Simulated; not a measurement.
# Rb2MgS2 at 2 levels of theory: results, times and hardware

The system is a crystal of composition Rb2MgS2. A relaxation of cell and atoms at the r²SCAN+rVV10 level (5 atoms, 6×6×6 k mesh) finished in 6.8 min, on 2 threads of an Intel Xeon at 2.5 GHz (Skylake/Cascade Lake).

Starting cell: 5 atoms, space group R-3m, edges of 11.605 Å, angles of 20.7°, 34.21 Å³ per atom. Relaxation of cell and atoms, run with an electronic-structure code. Settings: plane waves to 500 eV with PAW; a 6×6×6 k mesh; no spin polarisation. r²SCAN+rVV10 took 6.8 min on 2 threads of an Intel Xeon at 2.5 GHz (Skylake/Cascade Lake). Result: relaxed volume 31.73 Å³/atom, gap 0.18 eV.

Starting cell: 5 atoms, space group R-3m, edges of 11.361 Å, angles of 22.2°, 36.71 Å³ per atom. Relaxation of cell and atoms, computed with an electronic-structure code. Settings: plane waves to 420 eV with PAW; a 6×6×6 k mesh; no spin polarisation. PBEsol took 3.2 min on 2 threads of an Intel Xeon at 2.5 GHz (Skylake/Cascade Lake). Result: relaxed volume 34.21 Å³/atom, no gap.

The r²SCAN+rVV10 run was launched with `dft run input.yaml --threads 2 --pin off --max-ram 2211MiB --backend cpu --events-out ev --progress --plain --runs-dir out`.

Times are wall-clock times, each measured once on a host shared with other jobs, which makes it rough. The program was a development build of December 2026, and later builds may differ in speed. Gaps are read on the k mesh, which can miss the band edges. Results belong to these settings; their convergence is not shown here.
